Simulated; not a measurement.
What PBE and B3LYP cost for C12H28N2NiO2

C12H28N2NiO2 (SMILES CC1(C)C[O][Ni-2]2([O]CC(C)(C)[N+]2(C)C)[N+]1(C)C) has 45 atoms, and is taken here as neutral and with spin multiplicity 3, which need not be its ground state. A geometry optimisation at the B3LYP-D3(BJ)/def2-TZVP level (709 basis functions) took 2.1 h, on 8 threads of an Intel Xeon Platinum 8259CL (Cascade Lake).

Neighbour distances at the start include: Ni–O 1.86 Å, Ni–N 2.14 Å, C–O 1.38 Å, C–N 1.47 to 1.51 Å. Geometry optimisations, computed with an electronic-structure code. Settings: def2-TZVP (709 functions); unrestricted.

Method        Energy (hartree)  Dipole (D)  Wall time  Hardware
PBE-D3(BJ)    −2241.59914       0.01        15 min     8 threads, Arm Neoverse N1
r²SCAN        −2242.31478       0.01        11 min     8 threads, Intel Xeon Platinum 8375C (Ice Lake)
HF            −2236.49634       0.02        4.3 h      8 threads, Arm Neoverse V2
B3LYP-D3(BJ)  −2242.88298       0.01        2.1 h      8 threads, Intel Xeon Platinum 8259CL (Cascade Lake)
PBE0-D3(BJ)   −2241.67608       0.01        2.3 h      8 threads, Intel Xeon Platinum 8259CL (Cascade Lake)

No ratio to PBE-D3(BJ) is drawn for r²SCAN, B3LYP-D3(BJ) or PBE0-D3(BJ), since the runs differ in hardware.

The B3LYP-D3(BJ) run was launched with:
    dft run input.yaml --threads 8 --pin off --max-ram 20480MiB --backend cpu --events-out ev --progress --plain --runs-dir out

Each time is the wall time of a single run on a shared host, where other jobs can slow it. The times of the program are those of a development build of December 2026. Unless noted, its times include a search for a lower state from other starts. Results belong to these settings; their convergence is not shown here.
